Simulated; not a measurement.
CH4AlFN2 at 12 levels of theory: results, times and hardware

CH4AlFN2 (SMILES N=C[NH][AlH][F]) has 9 atoms, and is taken here as neutral and with spin multiplicity 1. A run at the CCSD(T)/def2-TZVPP level (222 basis functions) took 1.8 min, on 2 threads of an AMD EPYC 7B13 (Zen 3). Every run below took under five minutes.

Neighbour distances include: Al–F 1.65 Å, Al–N 1.79 Å, C–N 1.26 to 1.39 Å, Al–H 1.57 Å. Single points, computed with an electronic-structure code. Hardware for each run: 2 threads of an AMD EPYC 7B13 (Zen 3).

Method     Basis                       Energy (hartree)  Correlation energy (hartree)  HOMO–LUMO gap (eV)  Dipole (D)  Wall time  Notes
BLYP-D4    def2-TZVPP (222 functions)  −492.46975        –                             4.23                –           2.5 s
revPBE-D4  def2-TZVPP (222 functions)  −492.38713        –                             4.30                –           2.4 s
B97M-V     def2-TZVPP (222 functions)  −492.39344        –                             4.75                –           8.0 s
r²SCAN-D4  def2-TZVPP (222 functions)  −492.35335        –                             4.90                3.90        4.7 s      also forces
HF         def2-SVP (94 functions)     −490.27907        –                             –                   4.36        0.75 s     no search from other starts; also forces
HSE06-D4   def2-TZVPP (222 functions)  −492.10271        –                             5.58                –           3.3 s
PBE0-D4    def2-TZVPP (222 functions)  −492.12086        –                             6.35                –           3.1 s
ωB97X-V    def2-TZVPP (222 functions)  −492.37998        –                             10.60               –           8.0 s
B2PLYP     def2-TZVPP (222 functions)  −492.21941        –                             –                   –           6.0 s      9 frozen orbitals
MP2        def2-QZVPP (418 functions)  −491.65511        −0.96543                      –                   –           21 s       9 frozen orbitals
RPA@PBE    def2-TZVPP (222 functions)  −492.02064        −1.41066                      –                   –           8.0 s      9 frozen orbitals
CCSD(T)    def2-TZVPP (222 functions)  −491.62269        −0.95252                      –                   –           1.8 min    9 frozen orbitals

With matching settings and hardware, B2PLYP/def2-TZVPP took about 2.4 times as long as BLYP-D4/def2-TZVPP, RPA@PBE/def2-TZVPP about 3.3 times and CCSD(T)/def2-TZVPP about 44 times. No ratio to BLYP-D4/def2-TZVPP is drawn for r²SCAN-D4/def2-TZVPP or MP2/def2-QZVPP, since the runs differ in settings.

The CCSD(T)/def2-TZVPP run was launched with:
    dft run in.yaml --threads 2 --pin off --events-out ev --progress --plain --max-ram 4352MiB

Times are wall-clock times, each measured once on a shared host, where other jobs can slow it. The program was a development build of December 2026, and later builds may differ in speed. Unless noted, its times include a search for a lower state from other starts. The results hold for the settings shown, and need not be converged.
